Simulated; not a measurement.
# In2H4Cl2: results and run times by method

In2H4Cl2 has 8 atoms, and is taken here with a charge of +1 and with spin multiplicity 2. A run at the CCSD(T)/def2-SVP level (108 basis functions) needed 67 s, on 4 threads of an Arm Neoverse N1, building on an earlier run. Every run below took under five minutes.

Neighbour distances: In–Cl 2.58 Å, In–H 1.71 Å. Single points, run with an electronic-structure code. Settings: unrestricted; no search from other starts; core potential; started from an earlier run. Hardware for each run: 4 threads of an Arm Neoverse N1.

| Method | Basis | Energy (hartree) | Correlation energy (hartree) | Wall time | Notes |
| --- | --- | --- | --- | --- | --- |
| PBE-D4 | def2-TZVP (198 functions) | −1302.47604 | – | 7.0 s |  |
| r²SCAN-D4 | def2-TZVP (198 functions) | −1302.93166 | – | 18 s |  |
| PBE0-D4 | def2-TZVP (198 functions) | −1302.53389 | – | 15 s |  |
| CCSD(T) | def2-SVP (108 functions) | −1299.70104 | −0.52324 | 67 s | 18 frozen orbitals |

No ratio to PBE-D4/def2-TZVP is drawn for r²SCAN-D4/def2-TZVP, PBE0-D4/def2-TZVP or CCSD(T)/def2-SVP, because of different settings or a start from an earlier run. The T1 diagnostic reaches 0.061, so coupled cluster is less dependable here than usual.

The CCSD(T)/def2-SVP run was launched with `dft run in.yaml --threads 4 --pin off --events-out ev --progress --plain --max-ram 3916MiB`.

Each time is the wall time of a single run on a shared host, where other jobs can slow it. The program was a development build of December 2026, and later builds may differ in speed. The results hold for the settings shown, and need not be converged.
